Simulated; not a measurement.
# The cost of calculations on NiSn

The system is a crystal of composition NiSn. A run at the PBEsol0 level (4 atoms, 4×4×3 k mesh) took 34 s, on one NVIDIA H100 GPU and 2 threads of an AMD EPYC 7R13 (Zen 3). Every run below took under five minutes.

Cell: 4 atoms, space group P6_3/mmc, edges of 4.048, 4.048 and 5.123 Å, angles of 90°, 90° and 120°, 18.18 Å³ per atom. Single points with forces and stress, computed with an electronic-structure code.

| Method | Basis | k mesh | Gap (eV) | Pressure (GPa) | Net moment (μB) | Wall time | Hardware | Notes |
| --- | --- | --- | --- | --- | --- | --- | --- | --- |
| LDA | PAW, 420 eV | 12×12×8 | none | −11.9 | – | 29 s | 1 thread, Intel Xeon at 2.5 GHz (Skylake/Cascade Lake) | no spin polarisation |
| PBEsol | PAW, 420 eV | 12×12×8 | none | −8.6 | – | 26 s | 1 thread, Intel Xeon at 2.5 GHz (Skylake/Cascade Lake) | no spin polarisation |
| r²SCAN | PAW, 500 eV | 12×12×8 | none | −7.1 | – | 62 s | 1 thread, Intel Xeon at 2.5 GHz (Skylake/Cascade Lake) | no spin polarisation |
| PBEsol0 | PAW, 420 eV | 4×4×3 | none | −11.2 | 0.12 | 34 s | 1 × NVIDIA H100 + 2 threads, AMD EPYC 7R13 (Zen 3) | spin-polarised |

No ratio to LDA is drawn for r²SCAN or PBEsol0, since the runs differ in hardware or settings. A busy host probably lengthened the run of PBEsol0.

The starting cell is the same as above. Relaxations of cell and atoms, computed with an electronic-structure code. Settings: a 12×12×8 k mesh; no spin polarisation. Hardware for each run: 1 thread of an AMD EPYC 9R45 (Zen 5).

| Method | Basis | Relaxed volume (Å³/atom) | Gap (eV) | Wall time |
| --- | --- | --- | --- | --- |
| PBE | PAW, 420 eV | 17.56 | none | 19 s |
| r²SCAN | PAW, 500 eV | 17.00 | none | 48 s |

No ratio is drawn from the two times, since the runs differ in settings.

The r²SCAN (relaxation) run was launched with `dft run input.yaml --threads 1 --pin off --max-ram 2560MiB --backend cpu --events-out ev --progress --plain --runs-dir out`.

Times are wall-clock times, each measured once on a shared host, where other jobs can slow it. Other jobs may have used the GPU too. The program was a development build of December 2026, and later builds may differ in speed. With spin, its times can include a search for a lower state. Some runs may not have reached the lowest state. The results hold for the settings shown, and need not be converged.
